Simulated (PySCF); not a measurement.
# Timings for AlSi2H6S: r²SCAN and ωB97X

AlSi2H6S has 10 atoms, and is taken here with a charge of +1 and with spin multiplicity 1. A run at the ωB97X-D3(BJ)/def2-TZVP level (184 basis functions) took 8.4 s in PySCF, on 1 thread of an Arm Neoverse V1. Every run below took under ten seconds.

Neighbour distances: Si–S 2.22 Å, Al–S 2.52 Å, Si–H 1.48 Å. Single points, computed with PySCF 2.14.0 (with in-house routines). Settings: density fitting. Each one ran with 1 thread of an Arm Neoverse V1.

| Method | Basis | Energy (hartree) | HOMO–LUMO gap (eV) | Wall time |
| --- | --- | --- | --- | --- |
| r²SCAN-D3(BJ) | 6-31G (64 functions) | −1222.72459 | 4.02 | 6.6 s |
| ωB97X-D3(BJ) | def2-TZVP (184 functions) | −1223.13431 | 9.37 | 8.4 s |

No cost ratio is given, since the runs differ in settings.

Each time is the wall time of a single run on a shared host, where other jobs can slow it. The results hold for the settings shown, and need not be converged.
